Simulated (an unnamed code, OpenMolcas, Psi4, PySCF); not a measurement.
# CHF3: results and run times by method

CHF3 has 5 atoms, and is taken here with a charge of −1 and with spin multiplicity 2. A run at the CCSD(T)/def2-SVPD level (97 basis functions) needed 53 s in the unnamed code, on 1 thread of an Arm Neoverse V2.

Neighbour distances: C–F 1.33 Å, C–H 1.09 Å. Single points, run with the unnamed code. Settings: unrestricted. Each run used 1 thread of an Arm Neoverse V2.

| Method | Basis | Energy (hartree) | Correlation energy (hartree) | Wall time | Notes |
| --- | --- | --- | --- | --- | --- |
| PBE | def2-SVPD (97 functions) | −337.61563 | – | 12 s |  |
| revPBE | def2-SVPD (97 functions) | −337.82770 | – | 12 s |  |
| r²SCAN | def2-SVPD (97 functions) | −337.78344 | – | 25 s |  |
| HF | def2-SVPD (97 functions) | −336.43156 | – | 5.1 s |  |
| HSE06 | def2-SVPD (97 functions) | −337.59549 | – | 19 s |  |
| PBE0 | def2-SVPD (97 functions) | −337.60852 | – | 14 s |  |
| ωB97M-V | def2-SVPD (97 functions) | −337.83657 | – | 88 s |  |
| PBE-QIDH | def2-SVPD (97 functions) | −337.48594 | – | 14 s | 4 frozen orbitals |
| MP2 | def2-SVPD (97 functions) | −337.15768 | −0.72612 | 4.5 s | 4 frozen orbitals |
| RPA@PBE | def2-SVPD (97 functions) | −337.47144 | −1.08645 | 19 s | 4 frozen orbitals |
| CCSD(T) | def2-SVPD (97 functions) | −337.19060 | −0.75904 | 53 s | 4 frozen orbitals |
| CCSDT | STO-3G (21 functions) | −331.62411 | −0.09483 | 2.7 s | 4 frozen orbitals |
| CCSDT(Q) | STO-3G (21 functions) | −331.62419 | −0.09491 | 7.5 s | 4 frozen orbitals |
| full CI | STO-3G (21 functions) | −331.62413 | – | 14 s | 4 frozen orbitals |

No ratio to PBE/def2-SVPD is drawn for the higher levels, because of different settings or searches for a lower state. The highest filled level lies above zero in at least one run, where the extra charge is then held only by the finite basis. MP2/def2-SVPD gives 96 % of the correlation energy of CCSD(T)/def2-SVPD.

The geometry is the same as above. Single points, run with Psi4 1.11. Settings: def2-SVPD (97 functions); unrestricted.

| Method | Energy (hartree) | Correlation energy (hartree) | Hardware | Notes |
| --- | --- | --- | --- | --- |
| PBE | −337.61563 | – | 1 thread, Intel Xeon Platinum 8375C (Ice Lake) |  |
| r²SCAN | −337.78345 | – | 1 thread, Intel Xeon Platinum 8375C (Ice Lake) | also forces |
| HF | −336.43156 | – | 1 thread, Intel Xeon 6975P-C (Granite Rapids) |  |
| HSE06 | −337.63833 | – | 1 thread, Intel Xeon Platinum 8488C (Sapphire Rapids) | also forces |
| DSD-PBEP86 | −337.37886 | – | 1 thread, Intel Xeon Platinum 8375C (Ice Lake) | 4 frozen orbitals; density fitting for correlation |
| MP2 | −337.15768 | −0.72612 | 1 thread, Intel Xeon 6975P-C (Granite Rapids) | 4 frozen orbitals |
| MP3 | −337.16016 | −0.72861 | 1 thread, Intel Xeon Platinum 8375C (Ice Lake) | 4 frozen orbitals |
| CCSD | −337.17191 | −0.74036 | 1 thread, Intel Xeon 6975P-C (Granite Rapids) | 4 frozen orbitals |

The highest filled level lies above zero in at least one run, where the extra charge is then held only by the finite basis. MP2 gives 98 % of the correlation energy of CCSD.

The geometry is the same as above. Single points, computed with PySCF 2.14.0. Settings: def2-SVPD (97 functions); unrestricted. Each one ran with 1 thread of an Arm Neoverse V1.

| Method | Energy (hartree) | Notes |
| --- | --- | --- |
| PBE | −337.61563 |  |
| r²SCAN | −337.78344 |  |
| PBE0 | −337.60853 |  |
| B2PLYP | −337.67882 | 4 frozen orbitals |

The highest filled level lies above zero in at least one run, where the extra charge is then held only by the finite basis.

The geometry is the same as above. Single points, run with OpenMolcas 26.06. Settings: def2-SVPD (97 functions); unrestricted. Hardware for each run: 1 thread of an Arm Neoverse V1.

| Method | Energy (hartree) |
| --- | --- |
| PBE | −337.61563 |
| r²SCAN | −337.78345 |
| HF | −336.43156 |
| B3LYP | −337.93734 |

The highest filled level lies above zero in at least one run, where the extra charge is then held only by the finite basis.

The CCSD(T)/def2-SVPD run was launched with `dft run job.yaml --threads 1 --pin off --max-ram 3480MiB --events-out events.jsonl --progress --plain --runs-dir runs`.

Times are wall-clock times, each measured once on a host shared with other jobs, which makes it rough. The times of the unnamed code are those of a development build of December 2026. Unless noted, its times include a search for a lower state from other starts. Results belong to these settings; their convergence is not shown here.
